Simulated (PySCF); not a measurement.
# The cost of calculations on C6H7F

C6H7F (SMILES C=CC(=C)C(=C)F) has 14 atoms, and is taken here as neutral and with spin multiplicity 1. An NMR calculation at the B3LYP/6-311G** level (168 basis functions) needed 20 s in PySCF, on 1 thread of an Arm Neoverse V1. Every run below took under a minute.

Neighbour distances: C–F 1.36 Å, C–C 1.32 to 1.47 Å, C–H 1.07 to 1.08 Å. NMR calculations, run with PySCF 2.14.0 (with in-house routines). Settings: density fitting. Each one ran with 1 thread of an Arm Neoverse V1.
- B3LYP (6-311G**, 168 functions; also field gradients): 20 s; mean C shielding 50.9 ppm, mean H shielding 26.63 ppm, HOMO–LUMO gap 5.15 eV
- PBE0 (pcSseg-1, 154 functions): 16 s; mean C shielding 50.7 ppm, mean H shielding 25.98 ppm, HOMO–LUMO gap 5.53 eV

No ratio is drawn from the two times, since the runs differ in settings.

Each time is the wall time of a single run on a shared host, where other jobs can slow it. Results belong to these settings; their convergence is not shown here.
